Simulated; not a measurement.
C5H6MoN2O2: results and run times by method

C5H6MoN2O2 has 16 atoms, and is taken here with a charge of +1 and with spin multiplicity 2. A run at the PBE0-D4/def2-TZVP level (355 basis functions) needed 2.3 min, on 4 threads of an Arm Neoverse V2. Every run below took under five minutes.

Neighbour distances include: Mo–N 1.81 Å, Mo–C 2.35 to 2.39 Å, N–O 1.16 Å, C–C 1.42 to 1.43 Å. Single points, computed with an electronic-structure code. Settings: def2-TZVP (355 functions); unrestricted; no search from other starts; core potential. Each run used 4 threads of an Arm Neoverse V2.

Method     Energy (hartree)  Wall time  Notes
PBE-D4     −521.75191        15 s       started from an earlier run
r²SCAN-D4  −522.00675        34 s       started from an earlier run
PBE0-D4    −521.66554        2.3 min

No ratio to PBE-D4 is drawn for r²SCAN-D4 or PBE0-D4, because of different settings or a start from an earlier run.

The PBE0-D4 run was launched with:
    dft run in.yaml --threads 4 --pin off --events-out ev --progress --plain --max-ram 4787MiB

Times are wall-clock times, each measured once on a shared host, where other jobs can slow it. The program was a development build of December 2026, and later builds may differ in speed. Results belong to these settings; their convergence is not shown here.
